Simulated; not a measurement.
# The cost of calculations on AlSiNHF2

AlSiNHF2 (SMILES [F][AlH-]([F])[N+]#[Si]) has 6 atoms, and is taken here as neutral and with spin multiplicity 2. A run at the r²SCAN-D4/def2-SVP level (83 basis functions) needed 3.3 s, on 2 threads of an Arm Neoverse V1. Every run below took under ten seconds.

Neighbour distances: Al–F 1.66 Å, Si–N 1.59 Å, Al–N 1.85 Å, Al–H 1.56 Å. Single points, run with an electronic-structure code. Settings: unrestricted. Each one ran with 2 threads of an Arm Neoverse V1.
- r²SCAN-D4 (def2-SVP, 83 functions; no search from other starts): 3.3 s; energy −786.50124 hartree
- HF (STO-3G, 34 functions): 0.60 s; energy −775.01097 hartree

No ratio is drawn from the two times, since the runs differ in settings. ⟨S²⟩ of the unrestricted determinant reaches 1.15, against 0.75 for a pure spin state.

The r²SCAN-D4/def2-SVP run was launched with `dft run input.yaml --threads 2 --pin off --max-ram 4350MiB --events-out events.jsonl --progress --plain --runs-dir runs`.

Times are wall-clock times, each measured once on a host shared with other jobs, which makes it rough. The times of the program are those of a development build of December 2026. Unless noted, its times include a search for a lower state from other starts. Results belong to these settings; their convergence is not shown here.
